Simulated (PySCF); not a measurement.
What HF and ωB97X cost for DyOF

DyOF has 3 atoms, and is taken here as neutral and with spin multiplicity 1. A run at the ωB97X level (61 basis functions) needed 2.0 s in PySCF, on 2 threads of an Arm Neoverse V1, building on an earlier run. Every run below took under ten seconds.

Neighbour distances: Dy–F 2.03 Å, Dy–O 1.83 Å. Single points with forces, computed with PySCF 2.14.0. Settings: Dy lcecp-1-SVP with ECP55, O def2-SVP, F def2-SVP (61 functions); density fitting; 9 f electrons in the core, outside the multiplicity; started from an earlier run. Each one ran with 2 threads of an Arm Neoverse V1.

Method  Energy (hartree)  HOMO–LUMO gap (eV)  Dipole (D)  Wall time
HF      −210.86333        9.49                9.05        0.90 s
ωB97X   −212.04604        8.30                7.95        2.0 s

No cost ratio is given, because of a start from an earlier run.

The ωB97X run was launched with:
    OMP_NUM_THREADS=2 python run.py

Each time is the wall time of a single run on a shared host, where other jobs can slow it. Results belong to these settings; their convergence is not shown here.
